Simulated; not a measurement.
# What HF and r²SCAN cost for CH3AlCl2

CH3AlCl2 has 7 atoms, and is taken here as neutral and with spin multiplicity 1. A run at the r²SCAN-D4/def2-SVP level (83 basis functions) took 1.5 s, on 2 threads of an Arm Neoverse V1.

Neighbour distances include: Al–Cl 2.32 to 2.33 Å, C–Cl 1.82 Å, Al–C 2.07 Å, Al–H 1.52 to 1.55 Å. Single points, computed with an electronic-structure code. Hardware for each run: 2 threads of an Arm Neoverse V1.

| Method | Basis | Energy (hartree) | Wall time | Notes |
| --- | --- | --- | --- | --- |
| r²SCAN-D4 | def2-SVP (83 functions) | −1202.15991 | 1.5 s | no search from other starts |
| HF | STO-3G (35 functions) | −1187.25024 | 0.14 s |  |

No ratio is drawn from the two times, since the runs differ in settings.

The r²SCAN-D4/def2-SVP run was launched with `dft run input.yaml --threads 2 --pin off --max-ram 4350MiB --events-out events.jsonl --progress --plain --runs-dir runs`.

Times are wall-clock times, each measured once on a host shared with other jobs, which makes it rough. The program was a development build of December 2026, and later builds may differ in speed. Unless noted, its times include a search for a lower state from other starts. Results belong to these settings; their convergence is not shown here.
